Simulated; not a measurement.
B3As5 at 2 levels of theory: results, times and hardware

The system is a crystal of composition B3As5. A run at the r²SCAN level (8 atoms, 12×12×4 k mesh) took 51 s, on 1 thread of an Intel Xeon 6975P-C (Granite Rapids). Every run below took under a minute.

Cell: 8 atoms, space group P3m1, edges of 3.454, 3.454 and 12.379 Å, angles of 90°, 90° and 120°, 15.98 Å³ per atom. Single points with forces and stress, run with an electronic-structure code. Settings: no spin polarisation. Each run used 1 thread of an Intel Xeon 6975P-C (Granite Rapids).

Method  Basis        k mesh   Gap (eV)  Pressure (GPa)  Largest force (eV/Å)  Wall time
PBE     PAW, 420 eV  6×6×2    none      0.2             0.082                 4.5 s
r²SCAN  PAW, 500 eV  12×12×4  none      −1.9            0.439                 51 s

No cost ratio is given, since the runs differ in settings.

The r²SCAN run was launched with:
    dft run input.yaml --threads 1 --pin off --max-ram 2560MiB --backend cpu --events-out ev --progress --plain --runs-dir out

Times are wall-clock times, each measured once on a shared host, where other jobs can slow it. The program was a development build of December 2026, and later builds may differ in speed. Results belong to these settings; their convergence is not shown here.
